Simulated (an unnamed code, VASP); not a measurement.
In2Ga4Sb4As2 at 3 levels of theory: results, times and hardware

The system is an interface cell of composition In2Ga4Sb4As2, run at the HSE06 level (12 atoms, 4×4×1 k mesh) in the unnamed code, on one NVIDIA GB300 GPU and 8 threads of an Arm Neoverse V2.

Cell: 12 atoms, edges of 4.304, 4.304 and 18.369 Å, angles of 90°. Single points with forces, populations and analysis of states, computed with the unnamed code. Settings: a 4×4×1 k mesh; no spin polarisation. Each run used one NVIDIA GB300 GPU and 8 threads of an Arm Neoverse V2.

Method  Basis        Gap (eV)  Largest force (eV/Å)
r²SCAN  PAW, 500 eV  0.10      0.062
HSE06   PAW, 420 eV  0.44      0.092

Another structure of this composition: 12 atoms, edges of 4.323, 4.323 and 21.159 Å, angles of 90°, 90° and 120°. Single points with forces and stress, computed with VASP 6.6.1. Settings: no spin polarisation.

Method  Basis                             k mesh  Gap (eV)  Largest force (eV/Å)  Wall time  Hardware                                           Notes
PBEsol  PAW (As, Ga_d, In_d, Sb), 400 eV  6×6×2   none      0.033                 3.8 min    1 MPI rank, Intel Xeon (Emerald Rapids)
r²SCAN  PAW (As, Ga_d, In_d, Sb), 440 eV  4×4×1   none      0.115                 6.8 min    1 MPI rank, Intel Xeon (Emerald Rapids)            also fields on a grid
HSE06   PAW (As, Ga_d, In_d, Sb), 400 eV  4×4×1   none      0.096                 16 min     4 MPI ranks, Intel Xeon Platinum 8375C (Ice Lake)  PRECFOCK = Fast

No ratio to PBEsol is drawn for r²SCAN or HSE06, since the runs differ in hardware or settings. The times of r²SCAN and HSE06 include a first step with PBE, which took 1.7 min and 40 s.

The HSE06 (unnamed code) run was launched with:
    dft run in.yaml --threads 8 --pin off --max-ram 118750MiB --runs-dir r --events-out ev --progress --plain --backend cuda --devices 0,

Each time is the wall time of a single run on a host shared with other jobs, which makes it rough. Gaps lie between the cell's highest filled and lowest empty level on the k mesh. Results belong to these settings; their convergence is not shown here.
